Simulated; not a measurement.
# Timings for C2H4Cl2Si: HF and r²SCAN

C2H4Cl2Si has 9 atoms, and is taken here as neutral and with spin multiplicity 1. A run at the r²SCAN-D4/def2-SVP level (102 basis functions) finished in 4.2 s, on 2 threads of an AMD EPYC (Zen 3).

Neighbour distances: Si–Cl 2.05 Å, C–C 1.32 Å, C–H 1.08 Å. No bond of normal length joins C2H4 and SiCl2, which come within 3.24 Å. Single points, run with an electronic-structure code. Each one ran with 2 threads of an AMD EPYC (Zen 3).

| Method | Basis | Energy (hartree) | Wall time | Notes |
| --- | --- | --- | --- | --- |
| r²SCAN-D4 | def2-SVP (102 functions) | −1287.96559 | 4.2 s | no search from other starts |
| HF | STO-3G (41 functions) | −1271.91757 | 0.60 s |  |

No ratio is drawn from the two times, since the runs differ in settings.

The r²SCAN-D4/def2-SVP run was launched with `dft run input.yaml --threads 2 --pin off --max-ram 4350MiB --events-out events.jsonl --progress --plain --runs-dir runs`.

Each time is the wall time of a single run on a host shared with other jobs, which makes it rough. The program was a development build of December 2026, and later builds may differ in speed. Unless noted, its times include a search for a lower state from other starts. The results hold for the settings shown, and need not be converged.
